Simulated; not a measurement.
Timings for C2H5ClSi: r²SCAN, CCSD(T) and more

C2H5ClSi (SMILES C[CH][SiH+]Cl) has 9 atoms, and is taken here with a charge of +1 and with spin multiplicity 2. A run at the CCSD(T)/def2-SVP level (89 basis functions) took 6.9 s, on 2 threads of an Intel Xeon 6975P-C (Granite Rapids). Every run below took under ten seconds.

Neighbour distances include: Si–Cl 1.99 Å, Si–C 1.79 Å, C–C 1.47 Å, Si–H 1.47 Å. Single points, run with an electronic-structure code. Settings: unrestricted. Each one ran with 2 threads of an Intel Xeon 6975P-C (Granite Rapids).

Method   Basis                       Energy (hartree)  Correlation energy (hartree)  Wall time  Notes
MP2      def2-TZVPP (216 functions)  −827.47017        −0.59786                      4.2 s      12 frozen orbitals
CCSD(T)  def2-SVP (89 functions)     −827.05748        −0.53710                      6.9 s      12 frozen orbitals

No cost ratio is given, since the runs differ in settings.

Another geometry was used too. Neighbour distances include: Si–Cl 1.95 Å, Si–C 1.83 Å, C–C 1.46 Å, Si–H 1.45 Å. Single point, computed with an electronic-structure code. Settings: def2-SVP (89 functions); unrestricted; no search from other starts. r²SCAN-D4 took 2.2 s on 2 threads of an Intel Xeon 6975P-C (Granite Rapids). Result: energy −828.21211 hartree.

The CCSD(T)/def2-SVP run was launched with:
    dft run input.yaml --threads 2 --pin off --max-ram 4350MiB --events-out events.jsonl --progress --plain --runs-dir runs

Each time is the wall time of a single run on a host shared with other jobs, which makes it rough. The program was a development build of December 2026, and later builds may differ in speed. Unless noted, its times include a search for a lower state from other starts. The results hold for the settings shown, and need not be converged.
